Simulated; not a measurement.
# La6In2Ga8O24: results and run times by method

The system is a supercell of composition La6In2Ga8O24. A run at the HSE06 level (40 atoms, 1×1×1 shifted k mesh) needed 46 s, on 8 threads of an Intel Xeon 6975P-C (Granite Rapids). Every run below took under five minutes.

Cell: 40 atoms, edges of 7.729 Å, angles of 90°, 11.54 Å³ per atom. Single point with forces, populations and analysis of states, run with an electronic-structure code. Settings: plane waves to 420 eV with PAW; a 1×1×1 shifted k mesh; no spin polarisation; symmetry off. HSE06 took 46 s on 8 threads of an Intel Xeon 6975P-C (Granite Rapids). Result: gap 5.41 eV, largest force 0.128 eV/Å.

Starting cell: 40 atoms, edges of 7.729 Å, angles of 90°, 11.54 Å³ per atom. Its atoms' positions may differ from those above. Relaxation of the atoms, computed with an electronic-structure code. Further output: populations. Settings: plane waves to 420 eV with PAW; a 1×1×1 shifted k mesh; no spin polarisation; symmetry off. PBEsol took 2.0 min on 8 threads of an Arm Neoverse V1. Result: gap 3.68 eV.

The HSE06 run was launched with `dft run in.yaml --threads 8 --pin off --max-ram 13300MiB --runs-dir r --events-out ev --progress --plain`.

Times are wall-clock times, each measured once on a host shared with other jobs, which makes it rough. The times of the program are those of a development build of December 2026. Gaps lie between the cell's highest filled and lowest empty level on the k mesh. The 1×1×1 mesh is coarse, and a denser one would cost more. Results belong to these settings; their convergence is not shown here.
